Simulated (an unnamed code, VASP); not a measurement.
# In3SbAs4: PBEsol and r²SCAN

The system is a crystal of composition In3SbAs4. A relaxation of cell and atoms at the r²SCAN+rVV10 level (8 atoms, 6×6×6 k mesh) took 3.5 min in the unnamed code, on 4 threads of an Intel Xeon at 2.5 GHz (Skylake/Cascade Lake).

Starting cell: 8 atoms, space group R-3m, edges of 13.152 Å, angles of 17.7°, 22.87 Å³ per atom. Relaxation of cell and atoms, run with the unnamed code. Settings: plane waves to 500 eV with PAW; a 6×6×6 k mesh; no spin polarisation. r²SCAN+rVV10 took 3.5 min on 4 threads of an Intel Xeon at 2.5 GHz (Skylake/Cascade Lake). Result: relaxed volume 23.02 Å³/atom, no gap.

The cell is the same as at the start above. Single point with forces, stress and fields on a grid, computed with VASP 6.6.1. Settings: plane waves to 520 eV with PAW (As, In_d, Sb); a 6×6×6 k mesh; no spin polarisation; PBEsol. Result: no gap, pressure 0.1 GPa, largest force 0.008 eV/Å.

A busy host probably lengthened the run of PBEsol.

The r²SCAN+rVV10 run was launched with `dft run input.yaml --threads 4 --pin off --max-ram 4608MiB --backend cpu --events-out ev --progress --plain --runs-dir out`.

Times are wall-clock times, each measured once on a shared host, where other jobs can slow it. The times of the unnamed code are those of a development build of December 2026. Results belong to these settings; their convergence is not shown here.
